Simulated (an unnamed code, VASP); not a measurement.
# What PBE and HSE06 cost for SnTe2

The system is a crystal of composition SnTe2. A run at the HSE06 level (3 atoms, 6×6×4 k mesh) needed 57 s in the unnamed code, on 2 threads of an Arm Neoverse V2.

Cell: 3 atoms, space group P-3m1, edges of 4.440, 4.440 and 5.400 Å, angles of 90°, 90° and 120°, 30.73 Å³ per atom. Single points with forces and stress, computed with the unnamed code. Settings: a 6×6×4 k mesh; no spin polarisation.

| Method | Basis | Gap (eV) | Pressure (GPa) | Largest force (eV/Å) | Wall time | Hardware | Notes |
| --- | --- | --- | --- | --- | --- | --- | --- |
| PBE | PAW, 420 eV | none | 1.9 | 0.147 | 1.8 s | 4 threads, Arm Neoverse N1 |  |
| r²SCAN | PAW, 500 eV | none | 0.9 | 0.014 | 4.7 s | 4 threads, Arm Neoverse N1 |  |
| HSE06 | PAW, 420 eV | none | −0.2 | 0.012 | 57 s | 2 threads, Arm Neoverse V2 | also fields on a grid |

No ratio to PBE is drawn for r²SCAN or HSE06, since the runs differ in hardware or settings.

The cell is the same as above. Single points with forces and stress, run with VASP 6.6.1.

| Method | Basis | k mesh | Gap (eV) | Pressure (GPa) | Largest force (eV/Å) | Net moment (μB) | Hardware | Notes |
| --- | --- | --- | --- | --- | --- | --- | --- | --- |
| PBE+SOC | PAW (Sn_d, Te), 500 eV | 6×6×4 | – | 2.2 | 0.152 | – | 1 MPI rank, AMD EPYC 7R13 (Zen 3) | noncollinear spin; also populations |
| HF | PAW (Sn_d, Te), 400 eV | 6×6×2 | none | −1.3 | 1.172 | – | 1 MPI rank, Intel Xeon Platinum 8375C (Ice Lake) | no spin polarisation |
| HSE06 | PAW (Sn_d, Te), 400 eV | 6×6×2 | none | −0.5 | 0.023 | 0.30 | 1 MPI rank, Intel Xeon | spin-polarised; also populations |

Starting cell: 3 atoms, space group P-3m1, edges of 4.448, 4.448 and 5.315 Å, angles of 90°, 90° and 120°, 30.36 Å³ per atom. Relaxation of cell and atoms, computed with the unnamed code. Further output: fields on a grid. Settings: plane waves to 500 eV with PAW; a 6×6×4 k mesh; no spin polarisation. r²SCAN+rVV10 took 31 s on 2 threads of an Arm Neoverse V2. Result: relaxed volume 30.73 Å³/atom, no gap.

The HSE06 (unnamed code) run was launched with `dft run input.yaml --threads 2 --pin off --max-ram 2211MiB --backend cpu --events-out ev --progress --plain --runs-dir out`.

Each time is the wall time of a single run on a host shared with other jobs, which makes it rough. The times of the unnamed code are those of a development build of December 2026. The 6×6×2 mesh is coarse, and a denser one would cost more. Results belong to these settings; their convergence is not shown here.
